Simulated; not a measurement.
# The cost of calculations on C3H8SSi

C3H8SSi (SMILES C=C(C)S[SiH3]) has 13 atoms, and is taken here as neutral and with spin multiplicity 1. A run at the CCSD(T)/def2-TZVPP level (289 basis functions) needed 4.2 min, on 4 threads of an Arm Neoverse V1.

Neighbour distances include: Si–S 2.13 Å, C–S 1.79 Å, C–C 1.33 to 1.49 Å, Si–H 1.49 Å. Single points, computed with an electronic-structure code. Each one ran with 4 threads of an Arm Neoverse V1.

| Method | Basis | Energy (hartree) | Correlation energy (hartree) | HOMO–LUMO gap (eV) | Dipole (D) | Wall time | Notes |
| --- | --- | --- | --- | --- | --- | --- | --- |
| PBE-D4 | def2-TZVPP (289 functions) | −806.39795 | – | 4.47 | 1.36 | 3.4 s | also forces |
| r²SCAN-D4 | def2-TZVPP (289 functions) | −806.75233 | – | 4.95 | 1.43 | 6.5 s | also forces |
| B3LYP-D4 | def2-TZVPP (289 functions) | −806.94454 | – | 6.20 | 1.36 | 7.5 s | also forces |
| PBE0-D4 | def2-TZVPP (289 functions) | −806.47800 | – | 6.64 | – | 4.5 s |  |
| ωB97X-V | def2-TZVPP (289 functions) | −806.73916 | – | 11.15 | – | 11 s |  |
| B2PLYP | def2-TZVPP (289 functions) | −806.51571 | – | – | – | 8.0 s | 13 frozen orbitals |
| MP2 | def2-QZVPP (551 functions) | −805.67827 | −0.86293 | – | – | 46 s | 13 frozen orbitals |
| CCSD(T) | def2-TZVPP (289 functions) | −805.69486 | −0.90510 | – | – | 4.2 min | 13 frozen orbitals |

At the same numerical settings on the same kind of machine, r²SCAN-D4/def2-TZVPP took about 1.9 times as long as PBE-D4/def2-TZVPP, and B3LYP-D4/def2-TZVPP about 2.2 times. No ratio to PBE-D4/def2-TZVPP is drawn for the other higher levels, since the runs differ in settings.

The CCSD(T)/def2-TZVPP run was launched with `dft run in.yaml --threads 4 --pin off --events-out ev --progress --plain --max-ram 10444MiB`.

Each time is the wall time of a single run on a shared host, where other jobs can slow it. The program was a development build of December 2026, and later builds may differ in speed. Unless noted, its times include a search for a lower state from other starts. The results hold for the settings shown, and need not be converged.
